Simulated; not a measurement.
# What HF and r²SCAN cost for CHBClF3

CHBClF3 has 7 atoms, and is taken here as neutral and with spin multiplicity 1. A run at the r²SCAN-D4/def2-SVP level (93 basis functions) finished in 2.9 s, on 1 thread of an Arm Neoverse V1. Every run below took under ten seconds.

Neighbour distances include: C–Cl 1.84 Å, B–Cl 2.27 Å, C–F 1.33 to 1.34 Å, B–F 1.31 Å. Single points, computed with an electronic-structure code. Each run used 1 thread of an Arm Neoverse V1.

| Method | Basis | Energy (hartree) | Wall time | Notes |
| --- | --- | --- | --- | --- |
| r²SCAN-D4 | def2-SVP (93 functions) | −822.70825 | 2.9 s | no search from other starts |
| HF | STO-3G (35 functions) | −811.10105 | 0.24 s |  |

No ratio is drawn from the two times, since the runs differ in settings.

The r²SCAN-D4/def2-SVP run was launched with `dft run input.yaml --threads 1 --pin off --max-ram 2610MiB --events-out events.jsonl --progress --plain --runs-dir runs`.

Times are wall-clock times, each measured once on a host shared with other jobs, which makes it rough. The program was a development build of December 2026, and later builds may differ in speed. Unless noted, its times include a search for a lower state from other starts. The results hold for the settings shown, and need not be converged.
